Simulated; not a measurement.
# Timings for C2Br2F4: PBE, CCSD(T) and more

C2Br2F4 has 8 atoms, and is taken here with a charge of +1 and with spin multiplicity 2. A run at the CCSD(T)/def2-TZVPP level (282 basis functions) finished in 2.9 min, on one NVIDIA H100 GPU and 2 threads of an AMD EPYC 7R13 (Zen 3). Every run below took under five minutes.

Neighbour distances: C–Br 1.93 Å, C–F 1.33 Å, C–C 1.56 Å. Single points, run with an electronic-structure code. Settings: unrestricted. Each run used one NVIDIA H100 GPU and 2 threads of an AMD EPYC 7R13 (Zen 3).

| Method | Basis | Energy (hartree) | Correlation energy (hartree) | Wall time | Notes |
| --- | --- | --- | --- | --- | --- |
| PBE-D4 | def2-TZVPP (282 functions) | −5622.48768 | – | 23 s |  |
| r²SCAN-D4 | def2-TZVPP (282 functions) | −5623.47275 | – | 30 s |  |
| B3LYP-D4 | def2-TZVPP (282 functions) | −5623.75186 | – | 21 s |  |
| PBE0-D4 | def2-TZVPP (282 functions) | −5622.63898 | – | 24 s |  |
| ωB97M-V | def2-TZVPP (282 functions) | −5623.28472 | – | 27 s |  |
| B2PLYP | def2-TZVPP (282 functions) | −5622.64330 | – | 27 s | 24 frozen orbitals |
| MP2 | def2-QZVPP (520 functions) | −5620.79858 | −2.57569 | 29 s | 24 frozen orbitals |
| CCSD(T) | def2-TZVPP (282 functions) | −5620.01569 | −1.91214 | 2.9 min | 24 frozen orbitals |

No ratio to PBE-D4/def2-TZVPP is drawn for the higher levels, because of different settings or searches for a lower state.

The CCSD(T)/def2-TZVPP run was launched with `dft run in.yaml --threads 2 --pin off --events-out ev --progress --plain --max-ram 32768MiB --backend cuda --devices 0, --max-vram 18GiB`.

Times are wall-clock times, each measured once on a host shared with other jobs, which makes it rough. Other jobs may have used the GPU too. The times of the program are those of a development build of December 2026. Unless noted, its times include a search for a lower state from other starts. Results belong to these settings; their convergence is not shown here.
